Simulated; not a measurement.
# What r²SCAN and CCSD(T) cost for C4H4BBrO

C4H4BBrO (SMILES Bc1coc(Br)c1) has 11 atoms, and is taken here as neutral and with spin multiplicity 1. A run at the CCSD(T)/def2-SVP level (136 basis functions) finished in 24 s, on 2 threads of an Intel Xeon 6975P-C (Granite Rapids). Every run below took under a minute.

Neighbour distances include: C–Br 1.86 Å, C–O 1.35 to 1.38 Å, C–C 1.37 to 1.45 Å, B–C 1.53 Å. Single points, run with an electronic-structure code. Hardware for each run: 2 threads of an Intel Xeon 6975P-C (Granite Rapids).

| Method | Basis | Energy (hartree) | Correlation energy (hartree) | Wall time | Notes |
| --- | --- | --- | --- | --- | --- |
| MP2 | def2-TZVPP (290 functions) | −2827.03955 | −1.23266 | 14 s | 15 frozen orbitals |
| CCSD(T) | def2-SVP (136 functions) | −2826.28783 | −1.08405 | 24 s | 15 frozen orbitals |

No cost ratio is given, since the runs differ in settings.

Another geometry was used too. Neighbour distances include: C–Br 1.87 Å, C–O 1.34 to 1.35 Å, C–C 1.36 to 1.44 Å, B–C 1.53 Å. Single point, computed with an electronic-structure code. Settings: def2-SVP (136 functions); no search from other starts. r²SCAN-D4 took 1.9 s on 2 threads of an Intel Xeon 6975P-C (Granite Rapids). Result: energy −2828.36107 hartree, HOMO–LUMO gap 3.53 eV.

The CCSD(T)/def2-SVP run was launched with `dft run input.yaml --threads 2 --pin off --max-ram 5220MiB --events-out events.jsonl --progress --plain --runs-dir runs`.

Times are wall-clock times, each measured once on a host shared with other jobs, which makes it rough. The times of the program are those of a development build of December 2026. Unless noted, its times include a search for a lower state from other starts. The results hold for the settings shown, and need not be converged.
